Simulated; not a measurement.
# How long does HSE06 take for GaSi52?

The system is a supercell of composition GaSi52 with a charge of −2 per cell. A run at the HSE06 level (53 atoms, 1×1×1 shifted k mesh) needed 27 s, on one NVIDIA H100 GPU and 4 threads of an AMD EPYC 7R13 (Zen 3), building on an earlier run. Every run below took under a minute.

Cell: 53 atoms, edges of 11.603 Å, angles of 60°, 20.84 Å³ per atom. Single points with forces, run with an electronic-structure code. Settings: spin-polarised; total moment held. Each run used one NVIDIA H100 GPU and 4 threads of an AMD EPYC 7R13 (Zen 3).
- r²SCAN (plane waves to 500 eV with PAW (an earlier set); 2×2×2 shifted mesh): 6.1 s; no gap, largest force 0.228 eV/Å, net moment 1.00 μB
- HSE06 (plane waves to 420 eV with PAW (an earlier set); 1×1×1 shifted mesh; started from an earlier run; also populations, field gradients and analysis of states): 27 s; largest force 0.483 eV/Å

No cost ratio is given, since the runs differ in settings. At one k point in this cell, the results of HSE06 may be off.

Times are wall-clock times, each measured once on a host shared with other jobs, which makes it rough. Other jobs may have used the GPU too. The times of the program are those of a development build of December 2026. With spin, its times can include a search for a lower state. Results belong to these settings; their convergence is not shown here.
